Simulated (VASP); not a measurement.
# How long does r²SCAN take for Na3Ca?

The system is a crystal of composition Na3Ca. A relaxation of cell and atoms at the r²SCAN level (4 atoms, 4×4×4 k mesh) finished in 17 min in VASP, with 1 MPI rank on an Intel Xeon.

Starting cell: 4 atoms, space group Pm-3m, edges of 5.820 Å, angles of 90°, 49.28 Å³ per atom. Relaxations of cell and atoms, computed with VASP 6.6.1. Settings: no spin polarisation.

| Method | Basis | k mesh | Relaxed volume (Å³/atom) | Gap (eV) | Wall time | Hardware |
| --- | --- | --- | --- | --- | --- | --- |
| LDA | PAW (Ca_sv, Na_pv), 500 eV | 8×8×8 | 78.69 | none | 6.4 min | 1 MPI rank, AMD EPYC (Zen 5) |
| PBEsol | PAW (Ca_sv, Na_pv), 500 eV | 4×4×4 | 83.19 | none | 2.2 min | 1 MPI rank, Intel Xeon |
| r²SCAN | PAW (Ca_sv, Na_pv), 550 eV | 4×4×4 | 90.00 | none | 17 min | 1 MPI rank, Intel Xeon |

No ratio to LDA is drawn for r²SCAN, since the runs differ in hardware and settings. The time of r²SCAN includes a first relaxation with PBE, which took 3.7 min.

Each step of the r²SCAN run was launched with `mpirun -np 1 vasp_std > vasp.out`.

Times are wall-clock times, each measured once on a shared host, where other jobs can slow it. Results belong to these settings; their convergence is not shown here.
